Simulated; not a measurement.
# Timings for C3H3LiS: PBE, CCSD(T) and more

C3H3LiS has 8 atoms, and is taken here as neutral and with spin multiplicity 1. A run at the CCSD(T)/def2-TZVPP level (196 basis functions) took 72 s, on 2 threads of an Intel Xeon Platinum 8259CL (Cascade Lake).

Neighbour distances: C–S 1.56 Å, C–C 1.24 to 1.38 Å, Li–C 1.87 Å, S–H 1.34 to 1.45 Å. Single points, computed with an electronic-structure code. Settings: def2-TZVPP (196 functions). Each run used 2 threads of an Intel Xeon Platinum 8259CL (Cascade Lake).
- PBE-D4: 4.1 s; energy −521.27980 hartree
- r²SCAN-D4: 6.5 s; energy −521.51257 hartree
- B3LYP-D4: 4.3 s; energy −521.64646 hartree
- PBE0-D4: 4.5 s; energy −521.30684 hartree, HOMO–LUMO gap 3.57 eV
- ωB97M-V: 14 s; energy −521.51312 hartree
- CCSD(T) (8 frozen orbitals): 72 s; energy −520.84893 hartree, correlation energy −0.78983 hartree

On like hardware and at like settings, r²SCAN-D4 took about 1.6 times as long as PBE-D4, ωB97M-V about 3.4 times and CCSD(T) about 17 times.

The CCSD(T) run was launched with `dft run in.yaml --threads 2 --pin off --events-out ev --progress --plain --max-ram 4352MiB`.

Times are wall-clock times, each measured once on a shared host, where other jobs can slow it. The times of the program are those of a development build of December 2026. Unless noted, its times include a search for a lower state from other starts. The results hold for the settings shown, and need not be converged.
